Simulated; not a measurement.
# Nb32B at 3 levels of theory: results, times and hardware

The system is a supercell of composition Nb32B. A run at the r²SCAN level (33 atoms, 2×2×2 k mesh) took 2.8 s, on one NVIDIA H100 GPU and 2 threads of an AMD EPYC 7R13 (Zen 3). Every run below took under ten seconds.

Cell: 33 atoms, edges of 9.358 Å, angles of 60°, 17.56 Å³ per atom. Single points with forces, run with an electronic-structure code. Settings: a 2×2×2 k mesh; no spin polarisation. Hardware for each run: one NVIDIA H100 GPU and 2 threads of an AMD EPYC 7R13 (Zen 3).
- LDA (plane waves to 420 eV with PAW (an earlier set)): 7.7 s; no gap, largest force 0.078 eV/Å
- PBEsol (plane waves to 420 eV with PAW (an earlier set)): 6.6 s; no gap, largest force 0.044 eV/Å
- r²SCAN (plane waves to 500 eV with PAW (an earlier set)): 2.8 s; no gap, largest force 0.060 eV/Å

No ratio to LDA is drawn for r²SCAN, since the runs differ in settings.

Times are wall-clock times, each measured once on a shared host, where other jobs can slow it. Other jobs may have used the GPU too. The times of the program are those of a development build of December 2026. Results belong to these settings; their convergence is not shown here.
